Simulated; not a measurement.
# How long does HSE06 take for Hg3Cd5S8?

The system is a periodic cell of composition Hg3Cd5S8. A run at the HSE06 level (64 atoms, 1×1×1 k mesh) finished in 42 s, on one NVIDIA GB300 GPU and 8 threads of an Arm Neoverse V2.

Cell: 64 atoms, space group P1, edges of 11.687 Å, angles of 90°, 24.94 Å³ per atom. Single point with forces, populations and analysis of states, run with an electronic-structure code. Settings: plane waves to 420 eV with PAW; a 1×1×1 k mesh; no spin polarisation. HSE06 took 42 s on one NVIDIA GB300 GPU and 8 threads of an Arm Neoverse V2. Result: gap 1.45 eV, largest force 0.066 eV/Å.

Starting cell: 64 atoms, space group P1, edges of 11.689 Å, angles of 90°, 24.95 Å³ per atom. Relaxation of the atoms and part of the cell, computed with an electronic-structure code. Further output: populations. Settings: plane waves to 420 eV with PAW; a 1×1×1 shifted k mesh; no spin polarisation; symmetry off. PBEsol took 8.4 s on one NVIDIA GB300 GPU and 8 threads of an Arm Neoverse V2. Result: relaxed volume 24.94 Å³/atom, gap 1.47 eV.

The HSE06 run was launched with `dft run in.yaml --threads 8 --pin off --max-ram 118750MiB --runs-dir r --events-out ev --progress --plain --backend cuda --devices 0,`.

Times are wall-clock times, each measured once on a host shared with other jobs, which makes it rough. Other jobs may have used the GPU too. The times of the program are those of a development build of December 2026. Gaps are read on the k mesh, which can miss the band edges. Results belong to these settings; their convergence is not shown here.
